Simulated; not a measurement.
C2H5BSi: results and run times by method

C2H5BSi (SMILES B=C=[SiH]C) has 9 atoms, and is taken here as neutral and with spin multiplicity 1. A run at the r²SCAN-D4/def2-SVP level (85 basis functions) finished in 0.65 s, on 2 threads of an Intel Xeon Platinum 8488C (Sapphire Rapids). Every run below took under ten seconds.

Neighbour distances include: Si–C 1.75 to 1.90 Å, B–C 1.36 Å, Si–H 1.47 Å, C–H 1.09 Å. Single points, computed with an electronic-structure code. Each run used 2 threads of an Intel Xeon Platinum 8488C (Sapphire Rapids).

Method     Basis                    Energy (hartree)  Wall time  Notes
r²SCAN-D4  def2-SVP (85 functions)  −393.19955        0.65 s     no search from other starts
HF         STO-3G (29 functions)    −387.53062        0.10 s

No cost ratio is given, since the runs differ in settings.

The r²SCAN-D4/def2-SVP run was launched with:
    dft run input.yaml --threads 2 --pin off --max-ram 4350MiB --events-out events.jsonl --progress --plain --runs-dir runs

Times are wall-clock times, each measured once on a host shared with other jobs, which makes it rough. The times of the program are those of a development build of December 2026. Unless noted, its times include a search for a lower state from other starts. Results belong to these settings; their convergence is not shown here.
